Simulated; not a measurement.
Be8: results and run times by method

Be8 has 8 atoms, and is taken here as neutral and with spin multiplicity 5, which need not be its ground state. A run at the CCSD(T)/def2-TZVPP level (152 basis functions) finished in 95 s, on 4 threads of an Intel Xeon 6975P-C (Granite Rapids), building on an earlier run.

Neighbour distances: Be–Be 2.05 to 2.36 Å. Single points, computed with an electronic-structure code. Settings: unrestricted; no search from other starts; started from an earlier run. Each run used 4 threads of an Intel Xeon 6975P-C (Granite Rapids).

Method   Basis                       Energy (hartree)  Correlation energy (hartree)  Wall time  Notes
PBE      def2-TZVP (152 functions)   −117.54120        –                             1.4 s
r²SCAN   def2-TZVP (152 functions)   −117.71179        –                             2.6 s
HF       def2-TZVP (152 functions)   −116.83100        –                             1.8 s
HSE06    def2-TZVP (152 functions)   −117.56357        –                             1.9 s
PBE0     def2-TZVP (152 functions)   −117.57465        –                             3.3 s
ωB97M-V  def2-TZVP (152 functions)   −117.65450        –                             13 s
MP2      def2-TZVP (152 functions)   −117.41014        −0.57914                      1.5 s      no frozen orbitals
RPA@PBE  def2-TZVP (152 functions)   −117.90961        −1.12359                      2.3 s      no frozen orbitals
CCSD(T)  def2-TZVPP (152 functions)  −117.50533        −0.67433                      95 s       no frozen orbitals

No ratio to PBE/def2-TZVP is drawn for the higher levels, because of different settings or a start from an earlier run. ⟨S²⟩ of the unrestricted determinant reaches 6.29, against 6.00 for a pure spin state. The T1 diagnostic reaches 0.056, so coupled cluster is less dependable here than usual.

The CCSD(T)/def2-TZVPP run was launched with:
    dft run in.yaml --threads 4 --pin off --events-out ev --progress --plain --max-ram 3916MiB

Times are wall-clock times, each measured once on a host shared with other jobs, which makes it rough. The program was a development build of December 2026, and later builds may differ in speed. The results hold for the settings shown, and need not be converged.
